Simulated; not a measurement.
# Ga3H2 at 6 levels of theory: results, times and hardware

Ga3H2 has 5 atoms, and is taken here as neutral and with spin multiplicity 2. A run at the CCSD(T)/def2-SVP level (106 basis functions) finished in 21 s, on 4 threads of an Arm Neoverse V2, building on an earlier run.

Neighbour distances: Ga–Ga 2.59 Å, Ga–H 1.75 Å. Single points, run with an electronic-structure code. Settings: unrestricted; no search from other starts; started from an earlier run. Each run used 4 threads of an Arm Neoverse V2.
- PBE-D4 (def2-TZVP, 156 functions; also forces): 2.9 s; energy −5774.86816 hartree, dipole 0.65 D
- r²SCAN-D4 (def2-TZVP, 156 functions): 7.0 s; energy −5775.69517 hartree
- PBE0-D4 (def2-TZVP, 156 functions): 5.5 s; energy −5774.97203 hartree
- r²SCAN0-D4 (def2-TZVP, 156 functions): 8.5 s; energy −5775.61104 hartree
- PBE-QIDH (def2-TZVP, 156 functions; 27 frozen orbitals): 8.0 s; energy −5773.93025 hartree
- CCSD(T) (def2-SVP, 106 functions; 27 frozen orbitals): 21 s; energy −5770.74527 hartree, correlation energy −0.63733 hartree

No ratio to PBE-D4/def2-TZVP is drawn for the higher levels, since the runs differ in settings. ⟨S²⟩ of the unrestricted determinant reaches 0.97, against 0.75 for a pure spin state.

The CCSD(T)/def2-SVP run was launched with `dft run in.yaml --threads 4 --pin off --events-out ev --progress --plain --max-ram 3916MiB`.

Each time is the wall time of a single run on a host shared with other jobs, which makes it rough. The times of the program are those of a development build of December 2026. The results hold for the settings shown, and need not be converged.
